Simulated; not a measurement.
Sn3S3 at 7 levels of theory: results, times and hardware

Sn3S3 has 6 atoms, and is taken here as neutral and with spin multiplicity 1. A run at the CCSD(T)/def2-SVP level (132 basis functions) finished in 30 s, on 4 threads of an Arm Neoverse V1, building on an earlier run. Every run below took under a minute.

Neighbour distances: Sn–Sn 3.23 Å, Sn–S 2.48 to 2.76 Å. Single points, run with an electronic-structure code. Settings: no search from other starts; core potential; started from an earlier run. Each one ran with 4 threads of an Arm Neoverse V1.

Method     Basis                      Energy (hartree)  Correlation energy (hartree)  HOMO–LUMO gap (eV)  Wall time  Notes
PBE-D4     def2-TZVP (261 functions)  −1837.30436       –                             1.77                4.1 s
r²SCAN-D4  def2-TZVP (261 functions)  −1837.95331       –                             1.98                12 s
HF         def2-TZVP (261 functions)  −1832.91612       –                             7.46                8.5 s
PBE0-D4    def2-TZVP (261 functions)  −1837.40351       –                             3.18                13 s
MP2        def2-TZVP (261 functions)  −1834.36074       −1.44460                      –                   11 s       27 frozen orbitals
RPA@PBE    def2-TZVP (261 functions)  −1834.89507       −2.08095                      –                   15 s       27 frozen orbitals
CCSD(T)    def2-SVP (132 functions)   −1833.22054       −0.73547                      –                   30 s       27 frozen orbitals

No ratio to PBE-D4/def2-TZVP is drawn for the higher levels, because of different settings or a start from an earlier run.

The CCSD(T)/def2-SVP run was launched with:
    dft run in.yaml --threads 4 --pin off --events-out ev --progress --plain --max-ram 4787MiB

Times are wall-clock times, each measured once on a shared host, where other jobs can slow it. The program was a development build of December 2026, and later builds may differ in speed. The results hold for the settings shown, and need not be converged.
